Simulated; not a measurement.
Timings for In15O24: PBE, HSE06 and more

The system is a supercell of composition In15O24. A run at the HSE06 level (39 atoms, 1×1×1 shifted k mesh) finished in 46 s, on one NVIDIA H100 GPU and 2 threads of an AMD EPYC 7R13 (Zen 3). Every run below took under a minute.

Cell: 39 atoms, edges of 8.911 Å, angles of 109.5°, 13.97 Å³ per atom. Single points with forces, computed with an electronic-structure code. Settings: spin-polarised; total moment held. Hardware for each run: one NVIDIA H100 GPU and 2 threads of an AMD EPYC 7R13 (Zen 3).

Method  Basis        k mesh         Gap (eV)  Largest force (eV/Å)  Net moment (μB)  Wall time
LDA     PAW, 420 eV  1×1×1 shifted  0.02      0.457                 1.00             4.5 s
PBE     PAW, 420 eV  2×2×2 shifted  0.03      0.088                 1.00             6.8 s
r²SCAN  PAW, 500 eV  1×1×1 shifted  0.13      0.240                 1.00             4.1 s
HSE06   PAW, 420 eV  1×1×1 shifted  0.78      1.317                 1.00             46 s

No ratio to PBE is drawn for r²SCAN or HSE06, since the runs differ in settings. From LDA to HSE06 the gap goes from 0.02 to 0.78 eV. At one k point in this cell, the results of HSE06 may be off.

Each time is the wall time of a single run on a host shared with other jobs, which makes it rough. Other jobs may have used the GPU too. The program was a development build of December 2026, and later builds may differ in speed. With spin, its times can include a search for a lower state. Gaps lie between the cell's highest filled and lowest empty level on the k mesh. The 1×1×1 mesh is coarse, and a denser one would cost more. The results hold for the settings shown, and need not be converged.
